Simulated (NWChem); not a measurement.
What PBE and B3LYP cost for C2H3FOSi

C2H3FOSi (SMILES O=C=C(F)[SiH3]) has 8 atoms, and is taken here as neutral and with spin multiplicity 1. A run at the B3LYP/6-31G* level (85 basis functions) needed 29 s in NWChem, on 1 thread of an Intel Xeon 6975P-C (Granite Rapids).

Neighbour distances include: Si–C 1.91 Å, C–F 1.36 Å, C–O 1.17 Å, C–C 1.29 Å. Single points with forces, run with NWChem 7.3.0. Each one ran with 1 thread of an Intel Xeon 6975P-C (Granite Rapids).

Method  Basis                   Energy (hartree)  HOMO–LUMO gap (eV)  Dipole (D)  Wall time  Notes
PBE     pcseg-1 (89 functions)  −542.02990        2.38                1.49        32 s
HF      3-21G (55 functions)    −537.71436        12.01               1.82        3.3 s
B3LYP   6-31G* (85 functions)   −542.49744        4.30                1.39        29 s       Cartesian functions

No ratio to PBE/pcseg-1 is drawn for B3LYP/6-31G*, since the runs differ in settings.

The B3LYP/6-31G* run was launched with:
    nwchem c2h3fosi.nw > c2h3fosi.out

Times are wall-clock times, each measured once on a shared host, where other jobs can slow it. Results belong to these settings; their convergence is not shown here.
